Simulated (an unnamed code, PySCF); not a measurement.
Timings for C5H7FOSi: r²SCAN, CCSD(T) and more

C5H7FOSi (SMILES COC1=C[SiH](F)C=C1) has 15 atoms, and is taken here as neutral and with spin multiplicity 1. A run at the CCSD(T)/def2-SVP level (151 basis functions) needed 73 s in the unnamed code, on 2 threads of an Arm Neoverse V2.

Neighbour distances include: Si–F 1.65 Å, Si–C 1.86 to 1.89 Å, C–O 1.35 to 1.42 Å, C–C 1.35 to 1.50 Å. Single points, computed with the unnamed code. Each run used 2 threads of an Arm Neoverse V2.

Method   Basis                       Energy (hartree)  Correlation energy (hartree)  Wall time  Notes
MP2      def2-TZVPP (357 functions)  −658.23429        −1.39851                      20 s       12 frozen orbitals
CCSD(T)  def2-SVP (151 functions)    −657.51052        −1.21465                      73 s       12 frozen orbitals

No ratio is drawn from the two times, since the runs differ in settings.

Another geometry was used too. Neighbour distances include: Si–F 1.62 Å, Si–C 1.87 to 1.89 Å, C–O 1.35 to 1.41 Å, C–C 1.33 to 1.47 Å. NMR calculation, run with PySCF 2.14.0 (with in-house routines). Settings: pcSseg-1 (178 functions); density fitting; PBE0. Result: mean C shielding 63.8 ppm, mean H shielding 26.88 ppm, HOMO–LUMO gap 4.90 eV.

Neighbour distances include: Si–F 1.62 Å, Si–C 1.87 to 1.89 Å, C–O 1.35 to 1.41 Å, C–C 1.33 to 1.47 Å. Single point, computed with the unnamed code. Settings: def2-SVP (151 functions); no search from other starts. r²SCAN-D4 took 3.9 s on 2 threads of an Arm Neoverse V2. Result: energy −658.73127 hartree, HOMO–LUMO gap 3.26 eV.

The CCSD(T)/def2-SVP run was launched with:
    dft run input.yaml --threads 2 --pin off --max-ram 5220MiB --events-out events.jsonl --progress --plain --runs-dir runs

Each time is the wall time of a single run on a host shared with other jobs, which makes it rough. The unnamed code was a development build of December 2026, and later builds may differ in speed. Unless noted, its times include a search for a lower state from other starts. The results hold for the settings shown, and need not be converged.
